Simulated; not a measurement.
The cost of calculations on CH5BGe

CH5BGe (SMILES [BH]1[CH2][GeH2]1) has 8 atoms, and is taken here as neutral and with spin multiplicity 1. A run at the CCSD(T)/def2-TZVPP level (180 basis functions) took 47 s, on 2 threads of an Arm Neoverse V1. Every run below took under a minute.

Neighbour distances include: Ge–C 2.27 Å, B–Ge 1.96 Å, B–C 1.47 Å, Ge–H 1.53 to 1.54 Å. Single points, run with an electronic-structure code. Each one ran with 2 threads of an Arm Neoverse V1.

Method        Basis                       Energy (hartree)  Correlation energy (hartree)  HOMO–LUMO gap (eV)  Dipole (D)  Wall time  Notes
LDA           def2-TZVPP (180 functions)  −2139.07454       –                             3.63                –           1.1 s
BLYP-D4       def2-TZVPP (180 functions)  −2142.94527       –                             3.64                –           2.2 s
B97M-V        def2-TZVPP (180 functions)  −2142.54434       –                             4.04                –           9.0 s
r²SCAN-D4     def2-TZVPP (180 functions)  −2142.86476       –                             4.04                0.86        4.7 s      also forces
CAM-B3LYP-D4  def2-TZVPP (180 functions)  −2142.99319       –                             7.64                –           3.2 s
HSE06-D4      def2-TZVPP (180 functions)  −2142.56516       –                             4.66                –           3.1 s
PBE0-D4       def2-TZVPP (180 functions)  −2142.56953       –                             5.43                –           2.8 s
B2PLYP        def2-TZVPP (180 functions)  −2142.47886       –                             –                   –           4.7 s      11 frozen orbitals
MP2           def2-QZVPP (353 functions)  −2141.63014       −0.81651                      –                   –           18 s       11 frozen orbitals
RPA@PBE       def2-TZVPP (180 functions)  −2141.62061       −0.89769                      –                   –           4.3 s      11 frozen orbitals
CCSD(T)       def2-TZVPP (180 functions)  −2141.35621       −0.58752                      –                   –           47 s       11 frozen orbitals

At the same numerical settings on the same kind of machine, B2PLYP/def2-TZVPP took about 4.1 times as long as LDA/def2-TZVPP, RPA@PBE/def2-TZVPP about 3.7 times and CCSD(T)/def2-TZVPP about 41 times. No ratio to LDA/def2-TZVPP is drawn for r²SCAN-D4/def2-TZVPP or MP2/def2-QZVPP, since the runs differ in settings.

The CCSD(T)/def2-TZVPP run was launched with:
    dft run in.yaml --threads 2 --pin off --events-out ev --progress --plain --max-ram 4352MiB

Each time is the wall time of a single run on a shared host, where other jobs can slow it. The times of the program are those of a development build of December 2026. Unless noted, its times include a search for a lower state from other starts. The results hold for the settings shown, and need not be converged.
